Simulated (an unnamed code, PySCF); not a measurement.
# Timings for GeSiH6Se: BLYP, CCSD(T) and more

GeSiH6Se (SMILES [SiH3][Se][GeH3]) has 9 atoms, and is taken here as neutral and with spin multiplicity 1. A run at the CCSD(T)/def2-TZVPP level (222 basis functions) needed 69 s in the unnamed code, on 4 threads of an Intel Xeon Platinum 8581C (Emerald Rapids).

Neighbour distances: Ge–Se 2.36 Å, Si–Se 2.27 Å, Ge–H 1.53 to 1.54 Å, Si–H 1.48 to 1.49 Å. Single points, run with the unnamed code. Each one ran with 4 threads of an Intel Xeon Platinum 8581C (Emerald Rapids).

| Method | Basis | Energy (hartree) | Correlation energy (hartree) | HOMO–LUMO gap (eV) | Dipole (D) | Wall time | Notes |
| --- | --- | --- | --- | --- | --- | --- | --- |
| BLYP-D4 | def2-TZVPP (222 functions) | −4771.78972 | – | 4.50 | – | 1.3 s |  |
| revPBE-D4 | def2-TZVPP (222 functions) | −4771.29958 | – | 4.65 | – | 1.2 s |  |
| B97M-V | def2-TZVPP (222 functions) | −4770.80409 | – | 5.24 | – | 3.8 s |  |
| r²SCAN-D4 | def2-TZVPP (222 functions) | −4771.65548 | – | 5.14 | 1.06 | 2.7 s | also forces |
| HSE06-D4 | def2-TZVPP (222 functions) | −4771.03233 | – | 5.80 | – | 2.6 s |  |
| PBE0-D4 | def2-TZVPP (222 functions) | −4771.03650 | – | 6.56 | – | 2.2 s |  |
| r²SCAN0-D4 | def2-TZVPP (222 functions) | −4771.62816 | – | 6.90 | – | 3.2 s |  |
| B2PLYP | def2-TZVPP (222 functions) | −4770.82613 | – | – | – | 3.5 s | 23 frozen orbitals |
| MP2 | def2-QZVPP (428 functions) | −4769.03343 | −1.24349 | – | – | 15 s | 23 frozen orbitals |
| RPA@PBE | def2-TZVPP (222 functions) | −4768.73821 | −1.11210 | – | – | 2.9 s | 23 frozen orbitals |
| CCSD(T) | def2-TZVPP (222 functions) | −4768.41986 | −0.72856 | – | – | 69 s | 23 frozen orbitals |

With matching settings and hardware, B2PLYP/def2-TZVPP took about 2.7 times as long as BLYP-D4/def2-TZVPP, RPA@PBE/def2-TZVPP about 2.2 times and CCSD(T)/def2-TZVPP about 53 times. No ratio to BLYP-D4/def2-TZVPP is drawn for r²SCAN-D4/def2-TZVPP or MP2/def2-QZVPP, since the runs differ in settings.

Neighbour distances: Ge–Se 2.36 Å, Si–Se 2.27 Å, Ge–H 1.53 to 1.54 Å, Si–H 1.48 to 1.49 Å. Single points, run with PySCF 2.14.0. Hardware for each run: 1 thread of an Intel Xeon at 2.5 GHz (Skylake/Cascade Lake).

| Method | Basis | Energy (hartree) | Correlation energy (hartree) | HOMO–LUMO gap (eV) | Dipole (D) | Notes |
| --- | --- | --- | --- | --- | --- | --- |
| HF | def2-SVP (112 functions) | −4767.02319 | – | 12.63 | 1.38 | also forces |
| PBE0 | def2-SVP (112 functions) | −4770.36812 | – | 6.69 | 1.17 | also forces |
| B2PLYP | 6-311G** (150 functions) | −4770.72606 | – | – | – | 23 frozen orbitals |
| MP2 | cc-pVDZ (102 functions) | −4767.96551 | −0.35699 | – | – | 23 frozen orbitals; also forces |
| CCSD(T) | pcseg-1 (102 functions) | −4767.45520 | −0.38930 | – | – | 23 frozen orbitals |

The CCSD(T)/def2-TZVPP run was launched with `dft run in.yaml --threads 4 --pin off --events-out ev --progress --plain --max-ram 10444MiB`.

Each time is the wall time of a single run on a shared host, where other jobs can slow it. The times of the unnamed code are those of a development build of December 2026. Unless noted, its times include a search for a lower state from other starts. The results hold for the settings shown, and need not be converged.
